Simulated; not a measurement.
# RuPt3 at 2 levels of theory: results, times and hardware

The system is a crystal of composition RuPt3. A run at the r²SCAN level (4 atoms, 12×12×12 k mesh) needed 78 s, on 1 thread of an Intel Xeon Platinum 8259CL (Cascade Lake).

Cell: 4 atoms, space group R-3m, edges of 9.232 Å, angles of 17.3°, 15.17 Å³ per atom. Single points with forces and stress, computed with an electronic-structure code. Settings: a 12×12×12 k mesh; no spin polarisation. Each run used 1 thread of an Intel Xeon Platinum 8259CL (Cascade Lake).

| Method | Basis | Gap (eV) | Pressure (GPa) | Largest force (eV/Å) | Wall time | Notes |
| --- | --- | --- | --- | --- | --- | --- |
| PBE | PAW, 420 eV | none | 0.0 | 0.001 | 2.4 min | also bands on a path, DOS, Bader charges, populations and fields on a grid |
| r²SCAN | PAW, 500 eV | none | −5.9 | 0.084 | 78 s |  |

No ratio is drawn from the two times, since the runs differ in settings.

The r²SCAN run was launched with `dft run input.yaml --threads 1 --pin off --max-ram 2560MiB --backend cpu --events-out ev --progress --plain --runs-dir out`.

Times are wall-clock times, each measured once on a shared host, where other jobs can slow it. The times of the program are those of a development build of December 2026. Results belong to these settings; their convergence is not shown here.
